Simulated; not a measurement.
# The cost of calculations on C14H18

C14H18 (SMILES CC(C)(C)C#CC#CC#CC(C)(C)C) has 32 atoms, and is taken here as neutral and with spin multiplicity 3, which need not be its ground state. A run at the PBE0-D4/def2-SVP level (286 basis functions) needed 2.5 min, on 4 threads of an Arm Neoverse V2. Every run below took under five minutes.

Neighbour distances: C–C 1.24 to 1.55 Å, C–H 1.11 Å. Single points, computed with an electronic-structure code. Settings: def2-SVP (286 functions); unrestricted; no search from other starts. Hardware for each run: 4 threads of an Arm Neoverse V2.

| Method | Energy (hartree) | Wall time | Notes |
| --- | --- | --- | --- |
| PBE-D4 | −542.96845 | 43 s | started from an earlier run |
| PBE0-D4 | −543.03007 | 2.5 min |  |

No ratio is drawn from the two times, since the runs differ in settings.

The PBE0-D4 run was launched with `dft run in.yaml --threads 4 --pin off --events-out ev --progress --plain --max-ram 6963MiB`.

Times are wall-clock times, each measured once on a shared host, where other jobs can slow it. The times of the program are those of a development build of December 2026. Results belong to these settings; their convergence is not shown here.
